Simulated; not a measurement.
# How long does MP2 take for BGeSiH4F?

BGeSiH4F has 8 atoms, and is taken here with a charge of +1 and with spin multiplicity 2. A run at the MP2/def2-SVP level (98 basis functions) needed 3.3 s, on 1 thread of an Intel Xeon Platinum 8259CL (Cascade Lake).

Neighbour distances include: B–Ge 2.01 Å, Si–F 1.59 Å, B–Si 1.94 Å, Ge–H 1.53 to 1.54 Å. Single points, run with an electronic-structure code. Settings: def2-SVP (98 functions); unrestricted. Hardware for each run: 1 thread of an Intel Xeon Platinum 8259CL (Cascade Lake).

| Method | Energy (hartree) | Correlation energy (hartree) | Wall time | Notes |
| --- | --- | --- | --- | --- |
| PBE | −2492.22780 | – | 3.9 s |  |
| HF | −2490.01951 | – | 3.3 s |  |
| B3LYP | −2492.90390 | – | 6.3 s |  |
| ωB97M-V | −2492.64677 | – | 22 s |  |
| MP2 | −2490.57763 | −0.55813 | 3.3 s | 16 frozen orbitals |

No ratio to PBE is drawn for B3LYP, ωB97M-V or MP2, because of searches for a lower state.

The MP2 run was launched with `dft run run.yaml --threads 1 --pin off --max-ram 3480MiB --events-out events.jsonl --progress --plain --runs-dir runs`.

Times are wall-clock times, each measured once on a shared host, where other jobs can slow it. The times of the program are those of a development build of December 2026. Unless noted, its times include a search for a lower state from other starts. Results belong to these settings; their convergence is not shown here.
